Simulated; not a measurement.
# How long does CCSD(T) take for C3H4F4?

C3H4F4 (SMILES FC(F)CC(F)F) has 11 atoms, and is taken here as neutral and with spin multiplicity 1. A run at the CCSD(T)/def2-TZVPP level (273 basis functions) took 2.2 min, on 4 threads of an AMD EPYC 9R45 (Zen 5). Every run below took under five minutes.

Neighbour distances: C–F 1.35 to 1.36 Å, C–C 1.51 Å, C–H 1.09 Å. Single points, run with an electronic-structure code. Each one ran with 4 threads of an AMD EPYC 9R45 (Zen 5).

| Method | Basis | Energy (hartree) | Correlation energy (hartree) | HOMO–LUMO gap (eV) | Dipole (D) | Wall time | Notes |
| --- | --- | --- | --- | --- | --- | --- | --- |
| LDA | def2-TZVPP (273 functions) | −512.72841 | – | 8.65 | – | 0.55 s |  |
| BLYP-D4 | def2-TZVPP (273 functions) | −516.25937 | – | 8.73 | – | 0.85 s |  |
| B97M-V | def2-TZVPP (273 functions) | −516.18752 | – | 9.60 | – | 3.1 s |  |
| r²SCAN-D4 | def2-TZVPP (273 functions) | −516.10158 | – | 9.73 | 0.25 | 1.7 s | also forces |
| BHLYP-D4 | def2-TZVPP (273 functions) | −516.12066 | – | 13.89 | – | 1.2 s |  |
| HSE06-D4 | def2-TZVPP (273 functions) | −515.79632 | – | 10.70 | – | 1.4 s |  |
| PBE0-D4 | def2-TZVPP (273 functions) | −515.81915 | – | 11.49 | – | 1.2 s |  |
| B2PLYP | def2-TZVPP (273 functions) | −516.01489 | – | – | – | 2.3 s | 7 frozen orbitals |
| MP2 | def2-QZVPP (519 functions) | −515.55994 | −1.61742 | – | – | 11 s | 7 frozen orbitals |
| RPA@PBE | def2-TZVPP (273 functions) | −516.11449 | −2.27979 | – | – | 2.3 s | 7 frozen orbitals |
| CCSD(T) | def2-TZVPP (273 functions) | −515.48222 | −1.56190 | – | – | 2.2 min | 7 frozen orbitals |

On like hardware and at like settings, B2PLYP/def2-TZVPP took about 0.75 times as long as B97M-V/def2-TZVPP, RPA@PBE/def2-TZVPP about 0.75 times and CCSD(T)/def2-TZVPP about 44 times. A ratio under one can come from fewer iterations or a quieter host. No ratio to B97M-V/def2-TZVPP is drawn for MP2/def2-QZVPP, since the runs differ in settings.

The CCSD(T)/def2-TZVPP run was launched with `dft run in.yaml --threads 4 --pin off --events-out ev --progress --plain --max-ram 11315MiB`.

Times are wall-clock times, each measured once on a shared host, where other jobs can slow it. The times of the program are those of a development build of December 2026. Unless noted, its times include a search for a lower state from other starts. The results hold for the settings shown, and need not be converged.
